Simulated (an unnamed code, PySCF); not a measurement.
# C4H4BFS: results and run times by method

C4H4BFS (SMILES Bc1ccc(F)s1) has 11 atoms, and is taken here as neutral and with spin multiplicity 1. A run at the CCSD(T)/def2-SVP level (122 basis functions) took 38 s in the unnamed code, on 2 threads of an Intel Xeon at 2.5 GHz (Skylake/Cascade Lake).

Neighbour distances include: C–S 1.72 to 1.76 Å, C–F 1.32 Å, C–C 1.38 to 1.41 Å, B–C 1.51 Å. Single points, run with the unnamed code. Hardware for each run: 2 threads of an Intel Xeon at 2.5 GHz (Skylake/Cascade Lake).
- MP2 (def2-TZVPP, 284 functions; 11 frozen orbitals): 27 s; energy −676.68158 hartree, correlation energy −1.14560 hartree
- CCSD(T) (def2-SVP, 122 functions; 11 frozen orbitals): 38 s; energy −676.06447 hartree, correlation energy −0.99279 hartree

No cost ratio is given, since the runs differ in settings.

Another geometry was used too. Neighbour distances include: C–S 1.70 to 1.74 Å, C–F 1.37 Å, C–C 1.36 to 1.41 Å, B–C 1.51 Å. The geometry need not be a minimum. NMR calculation, computed with PySCF 2.14.0 (with in-house routines). Settings: pcSseg-1 (146 functions); density fitting; PBE0. Result: mean C shielding 32.0 ppm, mean H shielding 24.41 ppm, HOMO–LUMO gap 5.22 eV.

Another geometry was used too. Neighbour distances include: C–S 1.72 to 1.76 Å, C–F 1.33 Å, C–C 1.36 to 1.40 Å, B–C 1.52 Å. Single point, run with the unnamed code. Settings: def2-SVP (122 functions); no search from other starts. r²SCAN-D4 took 7.2 s on 2 threads of an Intel Xeon at 2.5 GHz (Skylake/Cascade Lake). Result: energy −677.17315 hartree, HOMO–LUMO gap 3.81 eV.

The CCSD(T)/def2-SVP run was launched with `dft run input.yaml --threads 2 --pin off --max-ram 5220MiB --events-out events.jsonl --progress --plain --runs-dir runs`.

Times are wall-clock times, each measured once on a shared host, where other jobs can slow it. The times of the unnamed code are those of a development build of December 2026. Unless noted, its times include a search for a lower state from other starts. The results hold for the settings shown, and need not be converged.
